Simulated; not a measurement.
# The cost of calculations on C4H8Li

C4H8Li (SMILES [Li][C](C)CC) has 13 atoms, and is taken here as neutral and with spin multiplicity 2. A run at the r²SCAN-D4/def2-SVP level (105 basis functions) finished in 4.5 s, on 2 threads of an Arm Neoverse V1. Every run below took under ten seconds.

Neighbour distances: C–C 1.50 to 1.52 Å, Li–C 1.88 Å, C–H 1.09 to 1.10 Å. Single points, computed with an electronic-structure code. Settings: unrestricted. Each run used 2 threads of an Arm Neoverse V1.

| Method | Basis | Energy (hartree) | Wall time | Notes |
| --- | --- | --- | --- | --- |
| r²SCAN-D4 | def2-SVP (105 functions) | −164.44862 | 4.5 s | no search from other starts |
| HF | STO-3G (33 functions) | −161.54324 | 0.22 s |  |

No cost ratio is given, since the runs differ in settings.

The r²SCAN-D4/def2-SVP run was launched with `dft run input.yaml --threads 2 --pin off --max-ram 4350MiB --events-out events.jsonl --progress --plain --runs-dir runs`.

Each time is the wall time of a single run on a host shared with other jobs, which makes it rough. The program was a development build of December 2026, and later builds may differ in speed. Unless noted, its times include a search for a lower state from other starts. The results hold for the settings shown, and need not be converged.
